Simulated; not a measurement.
# GaBGeHF at 2 levels of theory: results, times and hardware

GaBGeHF has 5 atoms, and is taken here as neutral and with spin multiplicity 1. A run at the r²SCAN-D4/def2-SVP level (97 basis functions) finished in 1.5 s, on 2 threads of an Intel Xeon Platinum 8259CL (Cascade Lake). Every run below took under ten seconds.

Neighbour distances include: Ga–Ge 2.83 Å, B–Ge 1.85 Å, Ga–B 2.57 Å, B–F 1.38 Å. Single points, run with an electronic-structure code. Each run used 2 threads of an Intel Xeon Platinum 8259CL (Cascade Lake).

| Method | Basis | Energy (hartree) | HOMO–LUMO gap (eV) | Wall time | Notes |
| --- | --- | --- | --- | --- | --- |
| r²SCAN-D4 | def2-SVP (97 functions) | −4126.44561 | 2.14 | 1.5 s | no search from other starts |
| HF | STO-3G (47 functions) | −4075.48742 | – | 2.1 s |  |

No cost ratio is given, since the runs differ in settings.

The r²SCAN-D4/def2-SVP run was launched with `dft run input.yaml --threads 2 --pin off --max-ram 4350MiB --events-out events.jsonl --progress --plain --runs-dir runs`.

Each time is the wall time of a single run on a host shared with other jobs, which makes it rough. The times of the program are those of a development build of December 2026. Unless noted, its times include a search for a lower state from other starts. Results belong to these settings; their convergence is not shown here.
